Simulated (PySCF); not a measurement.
Timings for C4H10N2OSi2: ωB97X-D and PBE0

C4H10N2OSi2 (SMILES N[SiH](O[SiH3])n1cccc1) has 19 atoms, and is taken here as neutral and with spin multiplicity 1. An NMR calculation at the PBE0/pcSseg-1 level (217 basis functions) took 74 s in PySCF, on 1 thread of an Arm Neoverse N1.

Neighbour distances include: Si–O 1.65 to 1.66 Å, Si–N 1.71 to 1.77 Å, C–N 1.38 Å, C–C 1.37 to 1.43 Å. NMR calculations, computed with PySCF 2.14.0 (with in-house routines). Settings: pcSseg-1 (217 functions); density fitting. Hardware for each run: 1 thread of an Arm Neoverse N1.

Method   Mean C shielding (ppm)  Mean H shielding (ppm)  HOMO–LUMO gap (eV)  Wall time  Notes
PBE0     62.0                    26.23                   6.55                74 s       continuum solvent, cyclohexane; also field gradients
ωB97X-D  60.7                    26.45                   10.00               87 s

No ratio is drawn from the two times, since the runs differ in settings.

Each time is the wall time of a single run on a host shared with other jobs, which makes it rough. The results hold for the settings shown, and need not be converged.
